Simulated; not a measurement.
# Timings for CH7BFN: HF and r²SCAN

CH7BFN (SMILES [BH3-][NH2+]CF) has 11 atoms, and is taken here as neutral and with spin multiplicity 1. A run at the r²SCAN-D4/def2-SVP level (91 basis functions) needed 4.2 s, on 1 thread of an Intel Xeon at 2.5 GHz (Skylake/Cascade Lake). Every run below took under ten seconds.

Neighbour distances include: C–F 1.38 Å, C–N 1.43 Å, B–N 1.67 Å, N–H 1.02 Å. Single points, run with an electronic-structure code. Hardware for each run: 1 thread of an Intel Xeon at 2.5 GHz (Skylake/Cascade Lake).

| Method | Basis | Energy (hartree) | Wall time | Notes |
| --- | --- | --- | --- | --- |
| r²SCAN-D4 | def2-SVP (91 functions) | −221.46118 | 4.2 s | no search from other starts |
| HF | STO-3G (27 functions) | −217.62169 | 0.54 s |  |

No ratio is drawn from the two times, since the runs differ in settings.

The r²SCAN-D4/def2-SVP run was launched with `dft run input.yaml --threads 1 --pin off --max-ram 2610MiB --events-out events.jsonl --progress --plain --runs-dir runs`.

Times are wall-clock times, each measured once on a shared host, where other jobs can slow it. The program was a development build of December 2026, and later builds may differ in speed. Unless noted, its times include a search for a lower state from other starts. Results belong to these settings; their convergence is not shown here.
